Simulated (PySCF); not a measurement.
# The cost of calculations on C4H6BFO2Si

C4H6BFO2Si (SMILES OB(O)C1=C[SiH2]C=C1F) has 15 atoms, and is taken here as neutral and with spin multiplicity 1. An NMR calculation at the PBE0/pcSseg-1 level (190 basis functions) finished in 21 s in PySCF, on 1 thread of an Arm Neoverse V2. Every run below took under a minute.

Neighbour distances include: Si–C 1.88 to 1.89 Å, C–F 1.35 Å, B–O 1.35 to 1.36 Å, C–C 1.34 to 1.47 Å. NMR calculation, run with PySCF 2.14.0 (with in-house routines). Settings: pcSseg-1 (190 functions); density fitting. PBE0 took 21 s on 1 thread of an Arm Neoverse V2. Result: mean C shielding 36.5 ppm, mean H shielding 26.94 ppm, HOMO–LUMO gap 4.92 eV.

Another geometry was used too. Neighbour distances include: Si–C 1.86 to 1.88 Å, C–F 1.33 Å, B–O 1.36 to 1.37 Å, C–C 1.35 to 1.47 Å. Single point, run with PySCF 2.14.0 (with in-house routines). Settings: cc-pVDZ (160 functions); density fitting. B97-D took 21 s on 1 thread of an Arm Neoverse V2. Result: energy −720.46194 hartree, HOMO–LUMO gap 3.00 eV, dipole 3.03 D.

Each time is the wall time of a single run on a host shared with other jobs, which makes it rough. Results belong to these settings; their convergence is not shown here.
